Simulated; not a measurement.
Be2F2 at 3 levels of theory: results, times and hardware

Be2F2 has 4 atoms, and is taken here as neutral and with spin multiplicity 1. A run at the PBE0-D4/def2-TZVP level (100 basis functions) needed 0.35 s, on 4 threads of an Arm Neoverse V2. Every run below took under ten seconds.

Neighbour distances: Be–F 1.35 to 1.52 Å. Single points, run with an electronic-structure code. Settings: def2-TZVP (100 functions). Each one ran with 4 threads of an Arm Neoverse V2.

Method     Energy (hartree)  HOMO–LUMO gap (eV)  Wall time  Notes
PBE-D4     −229.08155        1.68                0.35 s     no search from other starts; started from an earlier run
r²SCAN-D4  −229.22680        2.01                0.75 s     no search from other starts; started from an earlier run
PBE0-D4    −229.08670        2.97                0.35 s

No ratio to PBE-D4 is drawn for r²SCAN-D4 or PBE0-D4, because of different settings or a start from an earlier run.

The PBE0-D4 run was launched with:
    dft run in.yaml --threads 4 --pin off --events-out ev --progress --plain --max-ram 3916MiB

Each time is the wall time of a single run on a host shared with other jobs, which makes it rough. The program was a development build of December 2026, and later builds may differ in speed. Unless noted, its times include a search for a lower state from other starts. Results belong to these settings; their convergence is not shown here.
